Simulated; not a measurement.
# CH2SeSi at 6 levels of theory: results, times and hardware

CH2SeSi has 5 atoms, and is taken here as neutral and with spin multiplicity 1. A run at the CCSD(T)/def2-TZVPP level (149 basis functions) took 29 s, on 2 threads of an Arm Neoverse V1. Every run below took under a minute.

Neighbour distances: C–Se 1.77 Å, Si–C 1.65 Å, Se–H 1.51 Å. Single points, run with an electronic-structure code. Settings: def2-TZVPP (149 functions). Each one ran with 2 threads of an Arm Neoverse V1.

| Method | Energy (hartree) | Correlation energy (hartree) | HOMO–LUMO gap (eV) | Wall time | Notes |
| --- | --- | --- | --- | --- | --- |
| PBE-D4 | −2729.66991 | – | – | 1.5 s |  |
| r²SCAN-D4 | −2730.15642 | – | – | 3.9 s |  |
| B3LYP-D4 | −2730.28204 | – | – | 2.6 s |  |
| PBE0-D4 | −2729.76502 | – | 4.50 | 2.6 s |  |
| ωB97M-V | −2730.04230 | – | – | 10 s |  |
| CCSD(T) | −2728.24976 | −0.59615 | – | 29 s | 15 frozen orbitals |

With matching settings and hardware, r²SCAN-D4 took about 2.6 times as long as PBE-D4, ωB97M-V about 6.6 times and CCSD(T) about 19 times.

The CCSD(T) run was launched with `dft run in.yaml --threads 2 --pin off --events-out ev --progress --plain --max-ram 4352MiB`.

Each time is the wall time of a single run on a shared host, where other jobs can slow it. The program was a development build of December 2026, and later builds may differ in speed. Unless noted, its times include a search for a lower state from other starts. The results hold for the settings shown, and need not be converged.
